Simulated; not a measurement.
# Ru6 at 4 levels of theory: results, times and hardware

Ru6 has 6 atoms, and is taken here with a charge of +1 and with spin multiplicity 4, which need not be its ground state. A run at the HSE06-D4/def2-TZVP level (240 basis functions) needed 2.1 min, on 4 threads of an Arm Neoverse V2, building on an earlier run.

Neighbour distances: Ru–Ru 2.27 to 3.38 Å. Single points, run with an electronic-structure code. Settings: def2-TZVP (240 functions); unrestricted; no search from other starts; core potential; started from an earlier run. Hardware for each run: 4 threads of an Arm Neoverse V2.
- PBE-D4: 23 s; energy −569.50274 hartree
- r²SCAN-D4: 64 s; energy −569.49540 hartree
- HSE06-D4: 2.1 min; energy −569.07702 hartree
- PBE0-D4: 2.5 min; energy −569.07472 hartree

No ratio to PBE-D4 is drawn for r²SCAN-D4, HSE06-D4 or PBE0-D4, because of a start from an earlier run. ⟨S²⟩ of the unrestricted determinant reaches 6.28, against 3.75 for a pure spin state.

The HSE06-D4 run was launched with `dft run in.yaml --threads 4 --pin off --events-out ev --progress --plain --max-ram 4787MiB`.

Times are wall-clock times, each measured once on a host shared with other jobs, which makes it rough. The program was a development build of December 2026, and later builds may differ in speed. Results belong to these settings; their convergence is not shown here.
